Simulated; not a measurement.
# What PBEsol and HSE06 cost for Ga32SnAs31

The system is a supercell of composition Ga32SnAs31 with a charge of −1 per cell. A run at the HSE06 level (64 atoms, 1×1×1 shifted k mesh) finished in 60 s, on one NVIDIA GB300 GPU and 8 threads of an Arm Neoverse V2. Every run below took under five minutes.

Cell: 64 atoms, edges of 11.320 Å, angles of 90°, 22.67 Å³ per atom. Single point with forces, populations and analysis of states, computed with an electronic-structure code. Settings: plane waves to 420 eV with PAW; a 1×1×1 shifted k mesh; no spin polarisation; symmetry off. HSE06 took 60 s on one NVIDIA GB300 GPU and 8 threads of an Arm Neoverse V2. Result: largest force 0.041 eV/Å.

At one k point in this cell, the results of HSE06 may be off.

Starting cell: 64 atoms, edges of 11.320 Å, angles of 90°, 22.67 Å³ per atom. Its atoms' positions may differ from those above. Relaxation of the atoms, run with an electronic-structure code. Further output: populations. Settings: plane waves to 420 eV with PAW; a 1×1×1 shifted k mesh; no spin polarisation; symmetry off. PBEsol took 7.0 s on one NVIDIA GB300 GPU and 8 threads of an Arm Neoverse V2. Result: gap 1.06 eV.

The HSE06 run was launched with `dft run in.yaml --threads 8 --pin off --max-ram 118750MiB --runs-dir r --events-out ev --progress --plain --backend cuda --devices 0,`.

Each time is the wall time of a single run on a host shared with other jobs, which makes it rough. Other jobs may have used the GPU too. The program was a development build of December 2026, and later builds may differ in speed. Gaps lie between the cell's highest filled and lowest empty level on the k mesh. Results belong to these settings; their convergence is not shown here.
